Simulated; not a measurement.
# C6H5F3Ge: results and run times by method

C6H5F3Ge has 15 atoms, and is taken here with a charge of +1 and with spin multiplicity 2. A run at the CCSD(T)/def2-TZVPP level (397 basis functions) needed 5.2 min, on one NVIDIA H100 GPU and 4 threads of an AMD EPYC 7R13 (Zen 3).

Neighbour distances: Ge–F 1.71 Å, Ge–C 1.91 Å, C–C 1.39 Å, C–H 1.08 Å. Single points, computed with an electronic-structure code. Settings: unrestricted. Each one ran with one NVIDIA H100 GPU and 4 threads of an AMD EPYC 7R13 (Zen 3).

| Method | Basis | Energy (hartree) | Correlation energy (hartree) | Wall time | Notes |
| --- | --- | --- | --- | --- | --- |
| PBE-D4 | def2-TZVPP (397 functions) | −2607.28336 | – | 26 s |  |
| r²SCAN-D4 | def2-TZVPP (397 functions) | −2607.91180 | – | 24 s |  |
| B3LYP-D4 | def2-TZVPP (397 functions) | −2608.23891 | – | 24 s |  |
| PBE0-D4 | def2-TZVPP (397 functions) | −2607.35385 | – | 16 s |  |
| ωB97M-V | def2-TZVPP (397 functions) | −2607.89505 | – | 15 s |  |
| B2PLYP | def2-TZVPP (397 functions) | −2607.44418 | – | 8.5 s | 18 frozen orbitals |
| MP2 | def2-QZVPP (752 functions) | −2606.16226 | −2.25003 | 64 s | 18 frozen orbitals |
| CCSD(T) | def2-TZVPP (397 functions) | −2605.81367 | −1.96762 | 5.2 min | 18 frozen orbitals |

No ratio to PBE-D4/def2-TZVPP is drawn for the higher levels, because of different settings or searches for a lower state.

The CCSD(T)/def2-TZVPP run was launched with `dft run in.yaml --threads 4 --pin off --events-out ev --progress --plain --max-ram 66560MiB --backend cuda --devices 0, --max-vram 37GiB`.

Each time is the wall time of a single run on a host shared with other jobs, which makes it rough. Other jobs may have used the GPU too. The times of the program are those of a development build of December 2026. Unless noted, its times include a search for a lower state from other starts. The results hold for the settings shown, and need not be converged.
